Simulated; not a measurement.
# The cost of calculations on CHBe

CHBe has 3 atoms, and is taken here with a charge of +1 and with spin multiplicity 3, which need not be its ground state. A run at the CCSD(T)/def2-QZVPP level (123 basis functions) finished in 2.9 s, on 4 threads of an Arm Neoverse V2. Every run below took under ten seconds.

Neighbour distances: Be–C 1.62 Å, C–H 1.08 Å. Single points, computed with an electronic-structure code. Settings: def2-QZVPP (123 functions); unrestricted.

| Method | Energy (hartree) | Correlation energy (hartree) | Wall time | Hardware | Notes |
| --- | --- | --- | --- | --- | --- |
| BLYP | −52.96757 | – | 3.2 s | 1 thread, Arm Neoverse V2 |  |
| PBE | −52.89553 | – | 3.6 s | 1 thread, Arm Neoverse V2 |  |
| B97M-V | −53.00894 | – | 9.0 s | 1 thread, Arm Neoverse V2 |  |
| r²SCAN | −52.95335 | – | 2.6 s | 1 thread, Arm Neoverse V2 |  |
| HF | −52.68810 | – | 0.58 s | 1 thread, Arm Neoverse V2 |  |
| B3LYP | −52.99163 | – | 2.5 s | 1 thread, Arm Neoverse V2 |  |
| PBE0 | −52.90766 | – | 2.5 s | 1 thread, Arm Neoverse V2 |  |
| ωB97M-V | −52.96112 | – | 5.5 s | 1 thread, Arm Neoverse V2 |  |
| B2PLYP | −52.93227 | – | 3.9 s | 1 thread, Arm Neoverse V2 | 2 frozen orbitals |
| CCSD(T) | −52.84432 | −0.15623 | 2.9 s | 4 threads, Arm Neoverse V2 | 2 frozen orbitals |

No ratio to PBE is drawn for the higher levels, because of different hardware or searches for a lower state.

The CCSD(T) run was launched with `dft run in.yaml --threads 4 --pin off --events-out ev --progress --plain --max-ram 9574MiB`.

Each time is the wall time of a single run on a shared host, where other jobs can slow it. The times of the program are those of a development build of December 2026. Unless noted, its times include a search for a lower state from other starts. Results belong to these settings; their convergence is not shown here.
